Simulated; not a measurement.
# C3H4ClNO: results and run times by method

C3H4ClNO (SMILES ClC1=NCCO1) has 10 atoms, and is taken here as neutral and with spin multiplicity 1. A run at the CCSD(T)/def2-TZVPP level (253 basis functions) finished in 3.3 min, on 4 threads of an Arm Neoverse V2. Every run below took under five minutes.

Neighbour distances include: C–Cl 1.70 Å, C–O 1.34 to 1.44 Å, C–N 1.26 to 1.46 Å, C–C 1.54 Å. Single points, computed with an electronic-structure code. Each one ran with 4 threads of an Arm Neoverse V2.

| Method | Basis | Energy (hartree) | Correlation energy (hartree) | HOMO–LUMO gap (eV) | Dipole (D) | Wall time | Notes |
| --- | --- | --- | --- | --- | --- | --- | --- |
| LDA | def2-TZVPP (253 functions) | −703.46963 | – | 5.29 | – | 1.4 s |  |
| BLYP-D4 | def2-TZVPP (253 functions) | −706.93028 | – | 5.40 | – | 2.5 s |  |
| B97M-V | def2-TZVPP (253 functions) | −706.84352 | – | 6.06 | – | 10 s |  |
| r²SCAN-D4 | def2-TZVPP (253 functions) | −706.82920 | – | 5.86 | 2.73 | 5.5 s | also forces |
| CAM-B3LYP-D4 | def2-TZVPP (253 functions) | −706.89997 | – | 10.33 | – | 4.3 s |  |
| HSE06-D4 | def2-TZVPP (253 functions) | −706.54807 | – | 6.98 | – | 4.0 s |  |
| PBE0-D4 | def2-TZVPP (253 functions) | −706.56865 | – | 7.77 | – | 3.7 s |  |
| B2PLYP | def2-TZVPP (253 functions) | −706.66710 | – | – | – | 6.5 s | 10 frozen orbitals |
| MP2 | def2-QZVPP (475 functions) | −706.03638 | −1.18428 | – | – | 31 s | 10 frozen orbitals |
| RPA@PBE | def2-TZVPP (253 functions) | −706.49823 | −1.73810 | – | – | 6.5 s | 10 frozen orbitals |
| CCSD(T) | def2-TZVPP (253 functions) | −706.01453 | −1.18607 | – | – | 3.3 min | 10 frozen orbitals |

At the same numerical settings on the same kind of machine, B2PLYP/def2-TZVPP took about 4.5 times as long as LDA/def2-TZVPP, RPA@PBE/def2-TZVPP about 4.5 times and CCSD(T)/def2-TZVPP about 140 times. No ratio to LDA/def2-TZVPP is drawn for r²SCAN-D4/def2-TZVPP or MP2/def2-QZVPP, since the runs differ in settings.

The CCSD(T)/def2-TZVPP run was launched with `dft run in.yaml --threads 4 --pin off --events-out ev --progress --plain --max-ram 10444MiB`.

Times are wall-clock times, each measured once on a shared host, where other jobs can slow it. The program was a development build of December 2026, and later builds may differ in speed. Unless noted, its times include a search for a lower state from other starts. Results belong to these settings; their convergence is not shown here.
